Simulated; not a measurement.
What PBE and CCSD(T) cost for SiHSeO

SiHSeO has 4 atoms, and is taken here as neutral and with spin multiplicity 2. A run at the CCSD(T)/def2-TZVPP level (135 basis functions) took 1.8 min, on 2 threads of an Arm Neoverse V1. Every run below took under five minutes.

Neighbour distances: Si–Se 2.48 Å, Se–O 1.80 Å, Si–O 1.74 Å, Se–H 1.48 Å. Single points, run with an electronic-structure code. Settings: def2-TZVPP (135 functions); unrestricted. Hardware for each run: 2 threads of an Arm Neoverse V1.

Method     Energy (hartree)  Correlation energy (hartree)  Wall time  Notes
PBE-D4     −2766.27357       –                             6.0 s
r²SCAN-D4  −2766.77372       –                             13 s
B3LYP-D4   −2766.90718       –                             6.0 s
PBE0-D4    −2766.36500       –                             6.0 s
ωB97M-V    −2766.67352       –                             26 s
CCSD(T)    −2764.83692       −0.63898                      1.8 min    15 frozen orbitals

No ratio to PBE-D4 is drawn for the higher levels, because of different settings or searches for a lower state.

The CCSD(T) run was launched with:
    dft run in.yaml --threads 2 --pin off --events-out ev --progress --plain --max-ram 4352MiB

Each time is the wall time of a single run on a host shared with other jobs, which makes it rough. The times of the program are those of a development build of December 2026. Unless noted, its times include a search for a lower state from other starts. Results belong to these settings; their convergence is not shown here.
